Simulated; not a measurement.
# What LDA and CCSD(T) cost for CH5ClFNSi2

CH5ClFNSi2 (SMILES FC(=N[SiH3])[SiH2]Cl) has 11 atoms, and is taken here as neutral and with spin multiplicity 1. A run at the CCSD(T)/def2-TZVPP level (289 basis functions) needed 77 s, on 4 threads of an Intel Xeon 6975P-C (Granite Rapids).

Neighbour distances include: Si–Cl 2.04 Å, Si–N 1.74 Å, Si–C 1.90 Å, C–F 1.36 Å. Single points, computed with an electronic-structure code. Each one ran with 4 threads of an Intel Xeon 6975P-C (Granite Rapids).

| Method | Basis | Energy (hartree) | Correlation energy (hartree) | HOMO–LUMO gap (eV) | Dipole (D) | Wall time | Notes |
| --- | --- | --- | --- | --- | --- | --- | --- |
| LDA | def2-TZVPP (289 functions) | −1229.79451 | – | 4.22 | – | 1.0 s |  |
| revPBE-D4 | def2-TZVPP (289 functions) | −1234.81687 | – | 4.34 | – | 1.4 s |  |
| B97M-V | def2-TZVPP (289 functions) | −1234.74556 | – | 4.90 | – | 4.5 s |  |
| r²SCAN-D4 | def2-TZVPP (289 functions) | −1234.88391 | – | 4.76 | 1.00 | 2.8 s | also forces |
| CAM-B3LYP-D4 | def2-TZVPP (289 functions) | −1235.02682 | – | 9.21 | – | 2.9 s |  |
| HSE06-D4 | def2-TZVPP (289 functions) | −1234.43129 | – | 5.87 | – | 2.6 s |  |
| PBE0-D4 | def2-TZVPP (289 functions) | −1234.46163 | – | 6.65 | – | 2.5 s |  |
| PBE-QIDH | def2-TZVPP (289 functions) | −1234.17299 | – | – | – | 4.1 s | 18 frozen orbitals |
| MP2 | def2-QZVPP (531 functions) | −1233.36188 | −1.11712 | – | – | 16 s | 18 frozen orbitals |
| RPA@PBE | def2-TZVPP (289 functions) | −1233.82590 | −1.70791 | – | – | 3.7 s | 18 frozen orbitals |
| CCSD(T) | def2-TZVPP (289 functions) | −1233.33427 | −1.12894 | – | – | 77 s | 18 frozen orbitals |

At the same numerical settings on the same kind of machine, PBE-QIDH/def2-TZVPP took about 4.1 times as long as LDA/def2-TZVPP, RPA@PBE/def2-TZVPP about 3.7 times and CCSD(T)/def2-TZVPP about 77 times. No ratio to LDA/def2-TZVPP is drawn for r²SCAN-D4/def2-TZVPP or MP2/def2-QZVPP, since the runs differ in settings.

The CCSD(T)/def2-TZVPP run was launched with `dft run in.yaml --threads 4 --pin off --events-out ev --progress --plain --max-ram 10444MiB`.

Times are wall-clock times, each measured once on a host shared with other jobs, which makes it rough. The times of the program are those of a development build of December 2026. Unless noted, its times include a search for a lower state from other starts. Results belong to these settings; their convergence is not shown here.
